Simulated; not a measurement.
# What PBE and r²SCAN cost for Ta2S

The system is a periodic cell of composition Ta2S. A relaxation of cell and atoms at the r²SCAN level (36 atoms, 6×6×4 k mesh) finished in 35 min, on 8 threads of an Arm Neoverse N1.

Starting cell: 36 atoms, space group Pbcm, edges of 7.415, 5.622 and 15.328 Å, angles of 90°, 17.75 Å³ per atom. Relaxations of cell and atoms, computed with an electronic-structure code. Settings: a 6×6×4 k mesh; no spin polarisation. Each one ran with 8 threads of an Arm Neoverse N1.

| Method | Basis | Relaxed volume (Å³/atom) | Gap (eV) | Wall time |
| --- | --- | --- | --- | --- |
| LDA | PAW, 420 eV | 16.77 | none | 22 min |
| PBE-D3(BJ) | PAW, 420 eV | 17.14 | none | 19 min |
| r²SCAN | PAW, 500 eV | 17.58 | none | 35 min |

No ratio to PBE-D3(BJ) is drawn for r²SCAN, since the runs differ in settings.

The r²SCAN run was launched with `dft run input.yaml --threads 8 --pin off --max-ram 22528MiB --backend cpu --events-out ev --progress --plain --runs-dir out`.

Each time is the wall time of a single run on a shared host, where other jobs can slow it. The program was a development build of December 2026, and later builds may differ in speed. Results belong to these settings; their convergence is not shown here.
